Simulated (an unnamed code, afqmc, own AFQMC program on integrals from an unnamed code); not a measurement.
# The cost of calculations on C2H8ClNOSi2

C2H8ClNOSi2 has 15 atoms, and is taken here as neutral and with spin multiplicity 1. A run at the CCSD(T)/def2-TZVPP level (362 basis functions) took 14 s in the unnamed code, on one NVIDIA H100 GPU and 1 thread of an AMD EPYC 7R13 (Zen 3).

Neighbour distances include: Si–Cl 2.10 Å, Si–O 1.65 to 1.66 Å, Si–N 1.71 Å, Si–C 1.85 Å. Single points, computed with the unnamed code. Each one ran with one NVIDIA H100 GPU and 1 thread of an AMD EPYC 7R13 (Zen 3).

| Method | Basis | Energy (hartree) | Correlation energy (hartree) | Wall time | Notes |
| --- | --- | --- | --- | --- | --- |
| PBE | def2-TZVP (283 functions) | −1249.71962 | – | 3.8 s | unrestricted |
| r²SCAN | def2-TZVP (283 functions) | −1250.27696 | – | 4.0 s | unrestricted |
| HF | def2-SVP (150 functions) | −1246.75463 | – | 3.5 s | unrestricted |
| B3LYP | def2-TZVP (283 functions) | −1250.53619 | – | 7.0 s | unrestricted |
| PBE0 | def2-TZVP (283 functions) | −1249.83188 | – | 4.5 s | unrestricted |
| ωB97M-V | def2-TZVP (283 functions) | −1250.33053 | – | 11 s | unrestricted |
| B2PLYP | def2-TZVP (283 functions) | −1249.93505 | – | 9.0 s | 19 frozen orbitals; unrestricted |
| MP2 | def2-QZVPP (678 functions) | −1248.71335 | −1.29123 | 16 s | 19 frozen orbitals |
| CCSD(T) | def2-TZVPP (362 functions) | −1248.69447 | −1.31381 | 14 s | 19 frozen orbitals |

No ratio to PBE/def2-TZVP is drawn for the higher levels, because of different settings or searches for a lower state.

The geometry is the same as above. Single point, computed with afqmc (an in-house AFQMC program). Settings: def2-SVP (150 functions); 42 correlated electrons; integrals made beforehand. AFQMC/CISD (phaseless, with the CISD trial state; statistical error 0.56 millihartree) result: energy −1247.79417 hartree.

The CCSD(T)/def2-TZVPP run was launched with `dft run in.yaml --threads 1 --pin off --events-out ev --progress --plain --max-ram 24576MiB --backend cuda --devices 0, --max-vram 18GiB`.

Each time is the wall time of a single run on a host shared with other jobs, which makes it rough. Other jobs may have used the GPU too. The times of the unnamed code are those of a development build of December 2026. Unless noted, its times include a search for a lower state from other starts. Results belong to these settings; their convergence is not shown here.
